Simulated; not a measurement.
# CH4FMgN at 5 levels of theory: results, times and hardware

CH4FMgN (SMILES C[NH][Mg][F]) has 8 atoms, and is taken here as neutral and with spin multiplicity 1. A run at the CCSD(T)/def2-TZVP level (149 basis functions) needed 97 s, on 1 thread of an AMD EPYC (Zen 3). Every run below took under five minutes.

Neighbour distances include: Mg–F 1.76 Å, Mg–N 1.89 Å, C–N 1.44 Å, N–H 1.02 Å. Single points, computed with an electronic-structure code. Hardware for each run: 1 thread of an AMD EPYC (Zen 3).

| Method | Basis | Energy (hartree) | Correlation energy (hartree) | HOMO–LUMO gap (eV) | Dipole (D) | Wall time | Notes |
| --- | --- | --- | --- | --- | --- | --- | --- |
| PBE0 | def2-TZVPD (185 functions) | −395.02541 | – | 4.76 | 1.99 | 9.0 s | also forces |
| CCSD(T) | def2-TZVP (149 functions) | −394.72820 | −0.88581 | – | – | 97 s | 4 frozen orbitals |

No ratio is drawn from the two times, since the runs differ in settings.

Neighbour distances at the start include: Mg–F 1.72 Å, Mg–N 1.93 Å, C–N 1.44 Å, N–H 1.02 Å. Geometry optimisations, run with an electronic-structure code.

| Method | Basis | Energy (hartree) | Dipole (D) | Wall time | Hardware |
| --- | --- | --- | --- | --- | --- |
| PBE | 6-31G* (72 functions) | −394.88478 | 1.81 | 24 s | 1 thread, Intel Xeon 6975P-C (Granite Rapids) |
| B3LYP-D4 | cc-pVDZ (80 functions) | −395.28487 | 1.99 | 59 s | 1 thread, Arm Neoverse V1 |

No ratio is drawn from the two times, since the runs differ in hardware and settings.

Another geometry was used too. Neighbour distances include: Mg–F 1.72 Å, Mg–N 1.93 Å, C–N 1.45 Å, N–H 1.02 Å. Single point, run with an electronic-structure code. Settings: def2-SVP (80 functions); no search from other starts. r²SCAN-D4 took 3.6 s on 1 thread of an AMD EPYC (Zen 3). Result: energy −394.87408 hartree.

The CCSD(T)/def2-TZVP run was launched with `dft run input.yaml --threads 1 --pin off --max-ram 2610MiB --events-out events.jsonl --progress --plain --runs-dir runs`.

Times are wall-clock times, each measured once on a host shared with other jobs, which makes it rough. The program was a development build of December 2026, and later builds may differ in speed. Unless noted, its times include a search for a lower state from other starts. Results belong to these settings; their convergence is not shown here.
